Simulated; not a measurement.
# How long does r²SCAN take for CoAu2?

The system is a crystal of composition CoAu2. A relaxation of cell and atoms at the r²SCAN level (3 atoms, 6×6×6 k mesh) finished in 5.0 min, on 1 thread of an Arm Neoverse V1.

Starting cell: 3 atoms, space group P6/mmm, edges of 4.215, 4.215 and 3.660 Å, angles of 90°, 90° and 120°, 18.77 Å³ per atom. Relaxation of cell and atoms, computed with an electronic-structure code. Further output: populations. Settings: plane waves to 500 eV with PAW; a 6×6×6 k mesh; spin-polarised. r²SCAN took 5.0 min on 1 thread of an Arm Neoverse V1. Result: relaxed volume 16.29 Å³/atom, no gap, net moment 2.18 μB.

Starting cell: 3 atoms, space group P6/mmm, edges of 4.542, 4.542 and 2.634 Å, angles of 90°, 90° and 120°, 15.69 Å³ per atom. Relaxation of cell and atoms, run with an electronic-structure code. Further output: populations. Settings: plane waves to 420 eV with PAW; a 12×12×16 k mesh; spin-polarised. PBEsol took 2.8 min on 1 thread of an Arm Neoverse V1. Result: relaxed volume 15.73 Å³/atom, no gap, net moment 1.92 μB.

The r²SCAN run was launched with `dft run input.yaml --threads 1 --pin off --max-ram 2560MiB --backend cpu --events-out ev --progress --plain --runs-dir out`.

Each time is the wall time of a single run on a shared host, where other jobs can slow it. The times of the program are those of a development build of December 2026. With spin, its times can include a search for a lower state. Some runs may not have reached the lowest state. The results hold for the settings shown, and need not be converged.
